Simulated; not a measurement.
# C4H4ClF2N: results and run times by method

C4H4ClF2N (SMILES N#CC(CCl)C(F)F) has 12 atoms, and is taken here as neutral and with spin multiplicity 1. A run at the CCSD(T)/def2-SVP level (136 basis functions) needed 28 s, on 4 threads of an Arm Neoverse V2. Every run below took under a minute.

Neighbour distances include: C–Cl 1.80 Å, C–F 1.35 to 1.36 Å, C–N 1.16 Å, C–C 1.47 to 1.54 Å. Single points, computed with an electronic-structure code. Hardware for each run: 4 threads of an Arm Neoverse V2.

| Method | Basis | Energy (hartree) | Correlation energy (hartree) | Wall time | Notes |
| --- | --- | --- | --- | --- | --- |
| MP2 | def2-TZVPP (315 functions) | −868.31450 | −1.51862 | 8.7 s | 12 frozen orbitals |
| CCSD(T) | def2-SVP (136 functions) | −867.42167 | −1.27114 | 28 s | 12 frozen orbitals |

No ratio is drawn from the two times, since the runs differ in settings.

Another geometry was used too. Neighbour distances include: C–Cl 1.79 Å, C–F 1.35 Å, C–N 1.14 Å, C–C 1.45 to 1.54 Å. Single point, run with an electronic-structure code. Settings: def2-SVP (136 functions); no search from other starts. r²SCAN-D4 took 1.9 s on 4 threads of an Arm Neoverse V2. Result: energy −868.75914 hartree.

The CCSD(T)/def2-SVP run was launched with `dft run input.yaml --threads 4 --pin off --max-ram 7830MiB --events-out events.jsonl --progress --plain --runs-dir runs`.

Times are wall-clock times, each measured once on a host shared with other jobs, which makes it rough. The program was a development build of December 2026, and later builds may differ in speed. Unless noted, its times include a search for a lower state from other starts. Results belong to these settings; their convergence is not shown here.
